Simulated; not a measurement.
# Timings for CH2GeSn: HF and r²SCAN

CH2GeSn has 5 atoms, and is taken here as neutral and with spin multiplicity 1. A run at the r²SCAN-D4/def2-SVP level (82 basis functions) needed 1.4 s, on 2 threads of an Intel Xeon Platinum 8259CL (Cascade Lake). Every run below took under ten seconds.

Neighbour distances: Sn–C 2.02 Å, Ge–C 1.98 Å, Ge–H 1.65 Å, C–H 1.09 Å. Single points, run with an electronic-structure code. Each run used 2 threads of an Intel Xeon Platinum 8259CL (Cascade Lake).
- r²SCAN-D4 (def2-SVP, 82 functions; no search from other starts; core potential): 1.4 s; energy −2330.27987 hartree
- HF (STO-3G, 52 functions): 0.99 s; energy −8053.44325 hartree

No ratio is drawn from the two times, since the runs differ in settings.

The r²SCAN-D4/def2-SVP run was launched with `dft run input.yaml --threads 2 --pin off --max-ram 4350MiB --events-out events.jsonl --progress --plain --runs-dir runs`.

Each time is the wall time of a single run on a shared host, where other jobs can slow it. The program was a development build of December 2026, and later builds may differ in speed. Unless noted, its times include a search for a lower state from other starts. The results hold for the settings shown, and need not be converged.
